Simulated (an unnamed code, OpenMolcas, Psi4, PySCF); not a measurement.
The cost of calculations on GeSiH6O

GeSiH6O (SMILES [OH][GeH2][SiH3]) has 9 atoms, and is taken here as neutral and with spin multiplicity 1. A run at the CCSD(T)/cc-pVDZ level (89 basis functions) took 25 s in the unnamed code, on 1 thread of an Arm Neoverse V1.

Neighbour distances include: Ge–Si 2.39 Å, Ge–O 1.79 Å, Ge–H 1.54 to 1.55 Å, Si–H 1.49 Å. Single points, run with the unnamed code. Settings: cc-pVDZ (89 functions). Hardware for each run: 1 thread of an Arm Neoverse V1.

Method   Energy (hartree)  Correlation energy (hartree)  HOMO–LUMO gap (eV)  Wall time  Notes
PBE      −2444.73705       –                             5.27                9.0 s
revPBE   −2445.05000       –                             5.33                9.3 s
r²SCAN   −2445.22032       –                             5.90                17 s
HF       −2442.63291       –                             13.72               4.5 s
B3LYP    −2445.36818       –                             7.06                11 s
PBE0     −2444.83051       –                             7.51                11 s
ωB97M-V  −2445.11649       –                             11.46               95 s
B2PLYP   −2444.68429       –                             –                   15 s       15 frozen orbitals
MP2      −2443.04701       −0.41409                      –                   5.1 s      15 frozen orbitals
RPA@PBE  −2443.32127       −0.73312                      –                   14 s       15 frozen orbitals
CCSD(T)  −2443.10542       −0.47250                      –                   25 s       15 frozen orbitals

At the same numerical settings on the same kind of machine, B2PLYP took about 1.7 times as long as PBE, MP2 about 0.57 times and RPA@PBE about 1.6 times. A ratio under one can come from fewer iterations or a quieter host. No ratio to PBE is drawn for CCSD(T), since the runs differ in settings. MP2 gives 88 % of the correlation energy of CCSD(T).

The geometry is the same as above. Single points, computed with PySCF 2.14.0. Settings: cc-pVDZ (89 functions). Hardware for each run: 1 thread of an Intel Xeon at 2.7 GHz.

Method   Energy (hartree)  Correlation energy (hartree)  HOMO–LUMO gap (eV)  Dipole (D)  Notes
PBE      −2444.73705       –                             5.27                1.25
r²SCAN   −2445.22032       –                             5.90                1.35
B3LYP    −2445.36818       –                             7.06                1.38
B2PLYP   −2444.68429       –                             –                   –           15 frozen orbitals
CCSD(T)  −2443.10542       −0.47250                      –                   –           15 frozen orbitals

The geometry is the same as above. Single points, run with OpenMolcas 26.06. Settings: cc-pVDZ (89 functions). Each run used 1 thread of an Intel Xeon 6975P-C (Granite Rapids).

Method   Energy (hartree)  Correlation energy (hartree)  HOMO–LUMO gap (eV)  Dipole (D)  Notes
PBE      −2444.73704       –                             5.27                1.25        also forces
r²SCAN   −2445.22023       –                             5.90                1.35        also forces
HF       −2442.63291       –                             13.72               1.70        also forces
B3LYP    −2445.36817       –                             7.06                1.38        also forces
B2PLYP   −2444.68429       –                             –                   –           15 frozen orbitals
MP2      −2443.04701       −0.41409                      –                   –           15 frozen orbitals
CCSD(T)  −2443.10542       −0.47250                      –                   –           15 frozen orbitals

MP2 gives 88 % of the correlation energy of CCSD(T).

The geometry is the same as above. Single points, run with Psi4 1.11.

Method        Basis                      Energy (hartree)  Correlation energy (hartree)  HOMO–LUMO gap (eV)  Dipole (D)  Hardware                                             Notes
B3LYP-D3(BJ)  def2-TZVP (152 functions)  −2445.46707       –                             6.96                1.51        1 thread, Intel Xeon Platinum 8259CL (Cascade Lake)  density fitting
DSD-PBEP86    cc-pVDZ (89 functions)     −2443.97856       –                             –                   –           1 thread, AMD EPYC 7571                              15 frozen orbitals; density fitting for correlation
MP3           cc-pVDZ (89 functions)     −2443.08179       −0.44888                      –                   –           1 thread, AMD EPYC 7571                              15 frozen orbitals

No ratio to B3LYP-D3(BJ)/def2-TZVP is drawn for DSD-PBEP86/cc-pVDZ or MP3/cc-pVDZ, since the runs differ in hardware and settings.

The CCSD(T)/cc-pVDZ (unnamed code) run was launched with:
    dft run input.yaml --threads 1 --pin off --max-ram 3480MiB --events-out events.jsonl --progress --plain --runs-dir runs

Each time is the wall time of a single run on a shared host, where other jobs can slow it. The times of the unnamed code are those of a development build of December 2026. Unless noted, its times include a search for a lower state from other starts. The results hold for the settings shown, and need not be converged.
